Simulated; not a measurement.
# What PBE and PBE0 cost for C4H12Cl2Ga2

C4H12Cl2Ga2 has 20 atoms, and is taken here as neutral and with spin multiplicity 3, which need not be its ground state. A run at the PBE0-D4/def2-TZVP level (366 basis functions) needed 38 s, on 4 threads of an AMD EPYC 9R45 (Zen 5). Every run below took under a minute.

Neighbour distances: Ga–Cl 2.40 Å, Ga–C 1.95 Å, C–H 1.10 Å. Single points, run with an electronic-structure code. Settings: def2-TZVP (366 functions); unrestricted; no search from other starts. Each run used 4 threads of an AMD EPYC 9R45 (Zen 5).
- PBE-D4 (started from an earlier run): 7.0 s; energy −4928.63223 hartree
- r²SCAN-D4 (started from an earlier run): 14 s; energy −4929.62554 hartree
- PBE0-D4: 38 s; energy −4928.79198 hartree

No ratio to PBE-D4 is drawn for r²SCAN-D4 or PBE0-D4, because of different settings or a start from an earlier run.

The PBE0-D4 run was launched with `dft run in.yaml --threads 4 --pin off --events-out ev --progress --plain --max-ram 6963MiB`.

Each time is the wall time of a single run on a host shared with other jobs, which makes it rough. The program was a development build of December 2026, and later builds may differ in speed. Results belong to these settings; their convergence is not shown here.
